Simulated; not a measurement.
# C5H4BrN at 2 levels of theory: results, times and hardware

C5H4BrN (SMILES Brc1ccccn1) has 11 atoms, and is taken here as neutral and with spin multiplicity 3, which need not be its ground state. A run at the PBE0/def2-SVPD level (193 basis functions) needed 1.7 min, on 2 threads of an AMD EPYC (Zen 3).

Neighbour distances: C–Br 1.92 Å, C–N 1.32 to 1.34 Å, C–C 1.39 to 1.40 Å, C–H 1.09 to 1.10 Å. Single point, computed with an electronic-structure code. Settings: def2-SVPD (193 functions); unrestricted. PBE0 took 1.7 min on 2 threads of an AMD EPYC (Zen 3). Result: energy −2820.62744 hartree.

Another geometry was used too. Neighbour distances: C–Br 1.90 Å, C–N 1.31 to 1.32 Å, C–C 1.38 to 1.39 Å, C–H 1.08 Å. Single point, computed with an electronic-structure code. Settings: def2-SVP (136 functions); unrestricted; no search from other starts. r²SCAN-D4 took 24 s on 2 threads of an AMD EPYC (Zen 3). Result: energy −2821.04246 hartree.

The PBE0/def2-SVPD run was launched with `dft run input.yaml --threads 2 --pin off --max-ram 5220MiB --events-out events.jsonl --progress --plain --runs-dir runs`.

Each time is the wall time of a single run on a host shared with other jobs, which makes it rough. The times of the program are those of a development build of December 2026. Unless noted, its times include a search for a lower state from other starts. The results hold for the settings shown, and need not be converged.
